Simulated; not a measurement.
# The cost of calculations on WO3F

WO3F has 5 atoms, and is taken here with a charge of −1 and with spin multiplicity 3, which need not be its ground state. A run at the PBE0-D4/def2-TZVPD level (203 basis functions) needed 30 s, on 4 threads of an Arm Neoverse V2. Every run below took under a minute.

Neighbour distances: W–F 1.92 Å, W–O 1.76 Å. Single points, computed with an electronic-structure code. Settings: def2-TZVPD (203 functions); unrestricted; no search from other starts; core potential. Each run used 4 threads of an Arm Neoverse V2.
- PBE-D4 (started from an earlier run): 11 s; energy −392.64437 hartree
- r²SCAN-D4 (started from an earlier run): 22 s; energy −392.79573 hartree
- PBE0-D4: 30 s; energy −392.54365 hartree

No ratio to PBE-D4 is drawn for r²SCAN-D4 or PBE0-D4, because of different settings or a start from an earlier run. The highest filled level lies above zero in at least one run, where the extra charge is then held only by the finite basis.

The PBE0-D4 run was launched with `dft run in.yaml --threads 4 --pin off --events-out ev --progress --plain --max-ram 3916MiB`.

Each time is the wall time of a single run on a host shared with other jobs, which makes it rough. The program was a development build of December 2026, and later builds may differ in speed. Results belong to these settings; their convergence is not shown here.
